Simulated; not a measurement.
The cost of calculations on CH2BO

CH2BO has 5 atoms, and is taken here as neutral and with spin multiplicity 2. A run at the CCSD(T)/def2-TZVPP level (121 basis functions) needed 21 s, on 2 threads of an Arm Neoverse V2.

Neighbour distances: C–O 1.29 Å, B–C 1.34 Å, O–H 0.97 Å, B–H 1.17 Å. Single points, computed with an electronic-structure code. Settings: def2-TZVPP (121 functions); unrestricted. Each run used 2 threads of an Arm Neoverse V2.

Method     Energy (hartree)  Correlation energy (hartree)  Wall time  Notes
PBE-D4     −139.14148        –                             2.4 s
r²SCAN-D4  −139.23167        –                             5.0 s
B3LYP-D4   −139.32058        –                             1.9 s
PBE0-D4    −139.14498        –                             2.1 s
ωB97M-V    −139.25744        –                             13 s
CCSD(T)    −139.01907        −0.50354                      21 s       3 frozen orbitals

No ratio to PBE-D4 is drawn for the higher levels, because of different settings or searches for a lower state.

The CCSD(T) run was launched with:
    dft run in.yaml --threads 2 --pin off --events-out ev --progress --plain --max-ram 4352MiB

Each time is the wall time of a single run on a shared host, where other jobs can slow it. The program was a development build of December 2026, and later builds may differ in speed. Unless noted, its times include a search for a lower state from other starts. The results hold for the settings shown, and need not be converged.
